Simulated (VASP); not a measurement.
The cost of calculations on Ba2H

The system is a crystal of composition Ba2H. A run at the r²SCAN level (3 atoms, 7×7×7 k mesh) needed 5.9 min in VASP, with 1 MPI rank on an Intel Xeon (Emerald Rapids).

Cell: 3 atoms, space group I4/mmm, edges of 3.930, 3.930 and 7.630 Å, angles of 75.1°, 75.1° and 90°, 36.58 Å³ per atom. Single points with forces, stress and fields on a grid, computed with VASP 6.6.1. Settings: no spin polarisation.

Method  Basis                   k mesh  Gap (eV)  Pressure (GPa)  Largest force (eV/Å)  Wall time  Hardware
revPBE  PAW (Ba_sv, H), 520 eV  5×5×5   none      0.6             0.154                 18 s       1 MPI rank, Intel Xeon 6975P-C (Granite Rapids)
r²SCAN  PAW (Ba_sv, H), 550 eV  7×7×7   none      0.0             0.278                 5.9 min    1 MPI rank, Intel Xeon (Emerald Rapids)

No ratio is drawn from the two times, since the runs differ in hardware and settings. The time of r²SCAN includes a first step with PBE, which took 68 s. A busy host probably lengthened the run of revPBE.

Each step of the r²SCAN run was launched with:
    mpirun -np 1 vasp_std > vasp.out

Each time is the wall time of a single run on a shared host, where other jobs can slow it. The results hold for the settings shown, and need not be converged.
